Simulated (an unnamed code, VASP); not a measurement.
How long does r²SCAN take for SrHfBr6?

The system is a periodic cell of composition SrHfBr6. A relaxation of cell and atoms at the r²SCAN+rVV10 level (8 atoms, 4×4×4 k mesh) finished in 1.9 min in the unnamed code, on 4 threads of an Arm Neoverse V1.

Starting cell: 8 atoms, edges of 6.889, 6.885 and 7.490 Å, angles of 62.7°, 90° and 60°, 32.60 Å³ per atom. Relaxation of cell and atoms, computed with the unnamed code. Settings: plane waves to 500 eV with PAW; a 4×4×4 k mesh; no spin polarisation. r²SCAN+rVV10 took 1.9 min on 4 threads of an Arm Neoverse V1. Result: relaxed volume 32.61 Å³/atom, gap 3.59 eV.

The cell is the same as at the start above. Single point with forces, stress and fields on a grid, run with VASP 6.6.1. Settings: plane waves to 520 eV with PAW (Br, Hf_pv, Sr_sv); a 4×4×4 k mesh; no spin polarisation; PBEsol. Result: gap 3.13 eV, pressure −0.1 GPa, largest force 0.053 eV/Å.

A busy host probably lengthened the run of PBEsol.

The r²SCAN+rVV10 run was launched with:
    dft run input.yaml --threads 4 --pin off --max-ram 4608MiB --backend cpu --events-out ev --progress --plain --runs-dir out

Times are wall-clock times, each measured once on a host shared with other jobs, which makes it rough. The times of the unnamed code are those of a development build of December 2026. Gaps are read on the k mesh, which can miss the band edges. Results belong to these settings; their convergence is not shown here.
